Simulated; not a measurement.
# CH4OSSi: results and run times by method

CH4OSSi (SMILES SC1O[SiH2]1) has 8 atoms, and is taken here as neutral and with spin multiplicity 1. A run at the CCSD(T)/def2-TZVPP level (202 basis functions) finished in 53 s, on 2 threads of an Arm Neoverse V2. Every run below took under a minute.

Neighbour distances include: C–S 1.77 Å, Si–O 1.66 Å, Si–C 1.81 Å, C–O 1.47 Å. Single points, run with an electronic-structure code. Hardware for each run: 2 threads of an Arm Neoverse V2.

| Method | Basis | Energy (hartree) | Correlation energy (hartree) | HOMO–LUMO gap (eV) | Dipole (D) | Wall time | Notes |
| --- | --- | --- | --- | --- | --- | --- | --- |
| LDA | def2-TZVPP (202 functions) | −800.02824 | – | 4.28 | – | 1.2 s |  |
| BLYP-D4 | def2-TZVPP (202 functions) | −803.44481 | – | 4.29 | – | 2.0 s |  |
| B97M-V | def2-TZVPP (202 functions) | −803.26763 | – | 4.85 | – | 9.0 s |  |
| r²SCAN-D4 | def2-TZVPP (202 functions) | −803.35360 | – | 4.89 | 1.54 | 4.9 s | also forces |
| HSE06-D4 | def2-TZVPP (202 functions) | −803.06115 | – | 5.64 | – | 2.9 s |  |
| PBE0-D4 | def2-TZVPP (202 functions) | −803.08099 | – | 6.41 | – | 2.5 s |  |
| ωB97X-V | def2-TZVPP (202 functions) | −803.32183 | – | 10.83 | – | 8.0 s |  |
| PBE-QIDH | def2-TZVPP (202 functions) | −802.88690 | – | – | – | 4.8 s | 12 frozen orbitals |
| MP2 | def2-QZVPP (374 functions) | −802.34186 | −0.75360 | – | – | 17 s | 12 frozen orbitals |
| RPA@PBE | def2-TZVPP (202 functions) | −802.66315 | −1.15819 | – | – | 4.1 s | 12 frozen orbitals |
| CCSD(T) | def2-TZVPP (202 functions) | −802.32983 | −0.76784 | – | – | 53 s | 12 frozen orbitals |

On like hardware and at like settings, PBE-QIDH/def2-TZVPP took about 4.0 times as long as LDA/def2-TZVPP, RPA@PBE/def2-TZVPP about 3.4 times and CCSD(T)/def2-TZVPP about 44 times. No ratio to LDA/def2-TZVPP is drawn for r²SCAN-D4/def2-TZVPP or MP2/def2-QZVPP, since the runs differ in settings.

The CCSD(T)/def2-TZVPP run was launched with `dft run in.yaml --threads 2 --pin off --events-out ev --progress --plain --max-ram 4352MiB`.

Each time is the wall time of a single run on a shared host, where other jobs can slow it. The times of the program are those of a development build of December 2026. Unless noted, its times include a search for a lower state from other starts. The results hold for the settings shown, and need not be converged.
